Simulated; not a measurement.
# What PBE and CCSDT(Q) cost for TiS

TiS has 2 atoms, and is taken here as neutral and with spin multiplicity 5, which need not be its ground state. A run at the CCSDT(Q)/def2-TZVPP level (106 basis functions) finished in 75 s, on one NVIDIA H100 GPU and 2 threads of an AMD EPYC 7R13 (Zen 3). Every run below took under five minutes.

Neighbour distances: Ti–S 2.07 Å. Single points, run with an electronic-structure code. Settings: unrestricted.

| Method | Basis | Energy (hartree) | Correlation energy (hartree) | Wall time | Hardware | Notes |
| --- | --- | --- | --- | --- | --- | --- |
| PBE | def2-TZVPP (106 functions) | −1247.15806 | – | 8.5 s | 1 × NVIDIA H100 + 2 threads, AMD EPYC 7R13 (Zen 3) |  |
| r²SCAN | def2-TZVPP (106 functions) | −1247.49887 | – | 35 s | 1 × NVIDIA H100 + 2 threads, AMD EPYC 7R13 (Zen 3) |  |
| HF | def2-TZVPP (106 functions) | −1245.92854 | – | 38 s | 1 thread, AMD EPYC 7R13 (Zen 3) |  |
| B3LYP | def2-TZVPP (106 functions) | −1247.58610 | – | 16 s | 1 × NVIDIA H100 + 2 threads, AMD EPYC 7R13 (Zen 3) |  |
| PBE0 | def2-TZVPP (106 functions) | −1247.21568 | – | 14 s | 1 × NVIDIA H100 + 2 threads, AMD EPYC 7R13 (Zen 3) |  |
| ωB97M-V | def2-TZVPP (106 functions) | −1247.46965 | – | 36 s | 1 × NVIDIA H100 + 2 threads, AMD EPYC 7R13 (Zen 3) |  |
| B2PLYP | def2-TZVPP (106 functions) | −1247.17019 | – | 35 s | 1 × NVIDIA H100 + 2 threads, AMD EPYC 7R13 (Zen 3) | 14 frozen orbitals |
| RPA@PBE | def2-TZVPP (106 functions) | −1246.29038 | −0.42052 | 23 s | 1 × NVIDIA H100 + 2 threads, AMD EPYC 7R13 (Zen 3) | 14 frozen orbitals |
| CCSD(T) | def2-TZVPP (106 functions) | −1246.15706 | −0.22851 | 39 s | 1 × NVIDIA H100 + 2 threads, AMD EPYC 7R13 (Zen 3) | 14 frozen orbitals |
| CCSD(T) | def2-QZVPP (163 functions) | −1246.20076 | −0.24495 | 3.3 min | 1 × NVIDIA H100 + 2 threads, AMD EPYC 7R13 (Zen 3) | 14 frozen orbitals |
| CCSDT(Q) | def2-TZVPP (106 functions) | −1246.16000 | −0.23145 | 75 s | 1 × NVIDIA H100 + 2 threads, AMD EPYC 7R13 (Zen 3) | 14 frozen orbitals |

No ratio to PBE/def2-TZVPP is drawn for the higher levels, because of different settings or searches for a lower state. CCSDT(Q)/def2-TZVPP lies 2.94 millihartree below CCSD(T)/def2-TZVPP. The T1 diagnostic reaches 0.056, so coupled cluster is less dependable here than usual.

The CCSDT(Q)/def2-TZVPP run was launched with `dft run in.yaml --threads 2 --pin off --events-out ev --progress --plain --max-ram 16896MiB --backend cuda --devices 0, --max-vram 18GiB`.

Times are wall-clock times, each measured once on a shared host, where other jobs can slow it. Other jobs may have used the GPU too. The program was a development build of December 2026, and later builds may differ in speed. Unless noted, its times include a search for a lower state from other starts. The results hold for the settings shown, and need not be converged.
